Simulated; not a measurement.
# How long does r²SCAN take for CH4AlGaGe?

CH4AlGaGe has 8 atoms, and is taken here as neutral and with spin multiplicity 1. A run at the r²SCAN-D4/def2-SVP level (116 basis functions) needed 3.9 s, on 2 threads of an Intel Xeon Platinum 8259CL (Cascade Lake). Every run below took under ten seconds.

Neighbour distances include: Ga–Ge 2.73 Å, Al–Ge 2.44 Å, Ge–C 2.00 Å, Al–C 2.04 Å. Single points, computed with an electronic-structure code. Each one ran with 2 threads of an Intel Xeon Platinum 8259CL (Cascade Lake).
- r²SCAN-D4 (def2-SVP, 116 functions; no search from other starts): 3.9 s; energy −4284.04694 hartree, HOMO–LUMO gap 0.79 eV
- HF (STO-3G, 54 functions): 5.7 s; energy −4231.19294 hartree

No cost ratio is given, since the runs differ in settings.

The r²SCAN-D4/def2-SVP run was launched with `dft run input.yaml --threads 2 --pin off --max-ram 4350MiB --events-out events.jsonl --progress --plain --runs-dir runs`.

Each time is the wall time of a single run on a host shared with other jobs, which makes it rough. The times of the program are those of a development build of December 2026. Unless noted, its times include a search for a lower state from other starts. The results hold for the settings shown, and need not be converged.
